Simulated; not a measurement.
# The cost of calculations on As2Se

As2Se has 3 atoms, and is taken here as neutral and with spin multiplicity 1. A run at the CCSD(T)/def2-TZVPP level (144 basis functions) took 14 s, on 4 threads of an Intel Xeon Platinum 8259CL (Cascade Lake), building on an earlier run. Every run below took under a minute.

Neighbour distances: As–Se 2.15 Å, As–As 2.10 Å. Single points, run with an electronic-structure code. Settings: no search from other starts; started from an earlier run. Each run used 4 threads of an Intel Xeon Platinum 8259CL (Cascade Lake).

| Method | Basis | Energy (hartree) | Correlation energy (hartree) | HOMO–LUMO gap (eV) | Dipole (D) | Wall time | Notes |
| --- | --- | --- | --- | --- | --- | --- | --- |
| BLYP-D4 | def2-TZVP (144 functions) | −6873.47456 | – | 2.58 | – | 1.4 s |  |
| PBE-D4 | def2-TZVP (144 functions) | −6872.30172 | – | 2.66 | 0.87 | 2.0 s | also forces |
| r²SCAN-D4 | def2-TZVP (144 functions) | −6873.29077 | – | 2.92 | – | 3.0 s |  |
| HF | def2-TZVP (144 functions) | −6868.23169 | – | 8.80 | – | 2.3 s |  |
| PBE0-D4 | def2-TZVP (144 functions) | −6872.48947 | – | 4.16 | – | 2.2 s |  |
| CCSD(T) | def2-TZVPP (144 functions) | −6869.05058 | −0.81889 | – | – | 14 s | 27 frozen orbitals |

No ratio to PBE-D4/def2-TZVP is drawn for r²SCAN-D4/def2-TZVP, PBE0-D4/def2-TZVP or CCSD(T)/def2-TZVPP, since the runs differ in settings.

The CCSD(T)/def2-TZVPP run was launched with `dft run in.yaml --threads 4 --pin off --events-out ev --progress --plain --max-ram 3916MiB`.

Each time is the wall time of a single run on a shared host, where other jobs can slow it. The program was a development build of December 2026, and later builds may differ in speed. Results belong to these settings; their convergence is not shown here.
